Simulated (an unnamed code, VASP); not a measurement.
# What PBEsol and HSE06 cost for B2P2

The system is an interface cell of composition B2P2.

Cell: 4 atoms, edges of 3.081, 4.357 and 3.236 Å, angles of 90°. Single points with forces, populations and analysis of states, run with the unnamed code. Settings: a 4×3×4 k mesh; no spin polarisation. Hardware for each run: one NVIDIA H100 GPU and 2 threads of an AMD EPYC 7R13 (Zen 3).
- r²SCAN (plane waves to 500 eV with PAW): gap 0.55 eV, largest force 0.068 eV/Å
- HSE06 (plane waves to 420 eV with PAW): gap 1.14 eV, largest force 0.051 eV/Å

Another structure of this composition: 4 atoms, edges of 3.196, 4.520 and 3.196 Å, angles of 90°. Single points with forces and stress, run with VASP 6.6.1. Settings: no spin polarisation.
- PBEsol (plane waves to 420 eV with PAW (B, P); 6×4×6 mesh): 9.0 s with 1 MPI rank on an AMD EPYC (Zen 5); gap 1.14 eV
- r²SCAN (plane waves to 460 eV with PAW (B, P); 4×3×4 mesh): 21 s with 1 MPI rank on an AMD EPYC (Zen 5); gap 1.50 eV
- HSE06 (plane waves to 420 eV with PAW (B, P); 4×3×4 mesh): 6.9 min with 1 MPI rank on an Intel Xeon (Emerald Rapids); gap 2.03 eV

No ratio to PBEsol is drawn for r²SCAN or HSE06, since the runs differ in hardware or settings. The times of r²SCAN and HSE06 include a first step with PBE, which took 6.4 s and 11 s.

The HSE06 (unnamed code) run was launched with `dft run in.yaml --threads 2 --pin off --max-ram 30400MiB --runs-dir r --events-out ev --progress --plain --backend cuda --devices 0, --max-vram 18GiB`.

Each time is the wall time of a single run on a shared host, where other jobs can slow it. Gaps lie between the cell's highest filled and lowest empty level on the k mesh. The results hold for the settings shown, and need not be converged.
